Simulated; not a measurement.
# What r²SCAN and CCSD(T) cost for C3H5NOS

C3H5NOS (SMILES C=C(S)N=CO) has 11 atoms, and is taken here as neutral and with spin multiplicity 1. A run at the CCSD(T)/def2-SVP level (113 basis functions) needed 11 s, on 2 threads of an Intel Xeon Platinum 8375C (Ice Lake). Every run below took under a minute.

Neighbour distances include: C–S 1.86 Å, C–O 1.34 Å, C–N 1.29 to 1.38 Å, C–C 1.36 Å. Single points, run with an electronic-structure code. Each one ran with 2 threads of an Intel Xeon Platinum 8375C (Ice Lake).

| Method | Basis | Energy (hartree) | Correlation energy (hartree) | Wall time | Notes |
| --- | --- | --- | --- | --- | --- |
| MP2 | def2-TZVPP (267 functions) | −644.51908 | −1.10163 | 8.4 s | 10 frozen orbitals |
| CCSD(T) | def2-SVP (113 functions) | −643.95407 | −0.96045 | 11 s | 10 frozen orbitals |

No cost ratio is given, since the runs differ in settings.

Another geometry was used too. Neighbour distances include: C–S 1.84 Å, C–O 1.33 Å, C–N 1.26 to 1.36 Å, C–C 1.33 Å. Single point, run with an electronic-structure code. Settings: def2-SVP (113 functions); no search from other starts. r²SCAN-D4 took 1.8 s on 2 threads of an Intel Xeon Platinum 8375C (Ice Lake). Result: energy −644.98966 hartree, HOMO–LUMO gap 4.23 eV.

The CCSD(T)/def2-SVP run was launched with `dft run input.yaml --threads 2 --pin off --max-ram 5220MiB --events-out events.jsonl --progress --plain --runs-dir runs`.

Each time is the wall time of a single run on a host shared with other jobs, which makes it rough. The times of the program are those of a development build of December 2026. Unless noted, its times include a search for a lower state from other starts. Results belong to these settings; their convergence is not shown here.
